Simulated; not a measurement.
# Timings for C10H9ClOs: PBE, PBE0 and more

C10H9ClOs has 21 atoms, and is taken here with a charge of +2 and with spin multiplicity 1. A run at the PBE0-D4/def2-TZVP level (441 basis functions) took 4.4 s, on one NVIDIA H100 GPU and 2 threads of an AMD EPYC 7R13 (Zen 3). Every run below took under a minute.

Neighbour distances: Os–C 2.20 to 2.24 Å, C–Cl 1.71 Å, C–C 1.43 to 1.46 Å, C–H 1.10 Å. Single points, run with an electronic-structure code. Settings: def2-TZVP (441 functions); no search from other starts; density fitting; core potential. Each run used one NVIDIA H100 GPU and 2 threads of an AMD EPYC 7R13 (Zen 3).
- LDA (started from an earlier run): 7.5 s; energy −931.72187 hartree, HOMO–LUMO gap 0.17 eV
- PBE-D4 (started from an earlier run): 6.0 s; energy −936.25665 hartree, HOMO–LUMO gap 0.21 eV
- r²SCAN-D4 (started from an earlier run): 4.8 s; energy −936.65990 hartree, HOMO–LUMO gap 0.37 eV
- LC-ωPBE (started from an earlier run): 10 s; energy −936.44557 hartree, HOMO–LUMO gap 6.97 eV
- PBE0-D4: 4.4 s; energy −936.25751 hartree, HOMO–LUMO gap 2.17 eV
- r²SCAN0-D4 (started from an earlier run): 8.0 s; energy −936.53779 hartree, HOMO–LUMO gap 2.32 eV

No ratio to PBE-D4 is drawn for the higher levels, because of different settings or a start from an earlier run.

The PBE0-D4 run was launched with `dft run in.yaml --threads 2 --pin off --events-out ev --progress --plain --max-ram 32768MiB --backend cuda --devices 0, --max-vram 18GiB`.

Times are wall-clock times, each measured once on a host shared with other jobs, which makes it rough. Other jobs may have used the GPU too. The times of the program are those of a development build of December 2026. The results hold for the settings shown, and need not be converged.
